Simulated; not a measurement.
CH11BSi3 at 3 levels of theory: results, times and hardware

CH11BSi3 (SMILES B[SiH2][SiH](C)[SiH3]) has 16 atoms, and is taken here as neutral and with spin multiplicity 1. A run at the CCSD(T)/def2-SVP level (137 basis functions) needed 20 s, on 2 threads of an Intel Xeon Platinum 8259CL (Cascade Lake). Every run below took under a minute.

Neighbour distances include: Si–Si 2.35 to 2.39 Å, Si–C 1.90 Å, B–Si 1.98 Å, Si–H 1.51 Å. Single points, computed with an electronic-structure code. Each run used 2 threads of an Intel Xeon Platinum 8259CL (Cascade Lake).

Method   Basis                       Energy (hartree)  Correlation energy (hartree)  Wall time  Notes
MP2      def2-TZVPP (342 functions)  −936.43449        −0.66250                      20 s       17 frozen orbitals
CCSD(T)  def2-SVP (137 functions)    −936.04276        −0.64789                      20 s       17 frozen orbitals

No ratio is drawn from the two times, since the runs differ in settings.

Another geometry was used too. Neighbour distances include: Si–Si 2.32 to 2.36 Å, Si–C 1.91 Å, B–Si 1.93 Å, Si–H 1.46 to 1.48 Å. Single point, computed with an electronic-structure code. Settings: def2-SVP (137 functions); no search from other starts. r²SCAN-D4 took 3.6 s on 2 threads of an Intel Xeon Platinum 8259CL (Cascade Lake). Result: energy −937.55549 hartree, HOMO–LUMO gap 3.78 eV.

The CCSD(T)/def2-SVP run was launched with:
    dft run input.yaml --threads 2 --pin off --max-ram 5220MiB --events-out events.jsonl --progress --plain --runs-dir runs

Times are wall-clock times, each measured once on a shared host, where other jobs can slow it. The program was a development build of December 2026, and later builds may differ in speed. Unless noted, its times include a search for a lower state from other starts. Results belong to these settings; their convergence is not shown here.
